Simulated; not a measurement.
Timings for WMo3S8: PBE, HSE06 and more

The system is a crystal of composition WMo3S8. A run at the HSE06 level (12 atoms, 4×2×4 k mesh) took 1.7 min, on one NVIDIA H100 GPU and 2 threads of an AMD EPYC 7R13 (Zen 3).

Cell: 12 atoms, space group Pmm2, edges of 3.172, 12.449 and 5.496 Å, angles of 90°, 18.09 Å³ per atom. Single points with forces, stress and bands on a path, computed with an electronic-structure code. Settings: no spin polarisation. Hardware for each run: one NVIDIA H100 GPU and 2 threads of an AMD EPYC 7R13 (Zen 3).

Method  Basis        k mesh  Gap (eV)  Pressure (GPa)  Largest force (eV/Å)  Wall time  Notes
PBE     PAW, 420 eV  8×2×6   0.97      2.6             0.170                 19 s
r²SCAN  PAW, 500 eV  8×2×6   1.07      1.2             0.054                 18 s       also fields on a grid
HSE06   PAW, 420 eV  4×2×4   1.56      −2.2            0.423                 1.7 min
PBE0    PAW, 420 eV  4×2×4   2.23      −2.3            0.414                 2.2 min    also fields on a grid

No ratio to PBE is drawn for r²SCAN, HSE06 or PBE0, since the runs differ in settings. A busy host probably lengthened the run of r²SCAN.

Starting cell: 12 atoms, space group Pmm2, edges of 3.151, 12.104 and 5.458 Å, angles of 90°, 17.35 Å³ per atom. Relaxation of cell and atoms, run with an electronic-structure code. Settings: plane waves to 500 eV with PAW; an 8×2×4 k mesh; no spin polarisation. r²SCAN+rVV10 took 29 s on one NVIDIA H100 GPU and 2 threads of an AMD EPYC 7R13 (Zen 3). Result: relaxed volume 18.09 Å³/atom, gap 1.05 eV.

Each time is the wall time of a single run on a host shared with other jobs, which makes it rough. Other jobs may have used the GPU too. The times of the program are those of a development build of December 2026. Gaps are read on the k mesh, which can miss the band edges. Results belong to these settings; their convergence is not shown here.
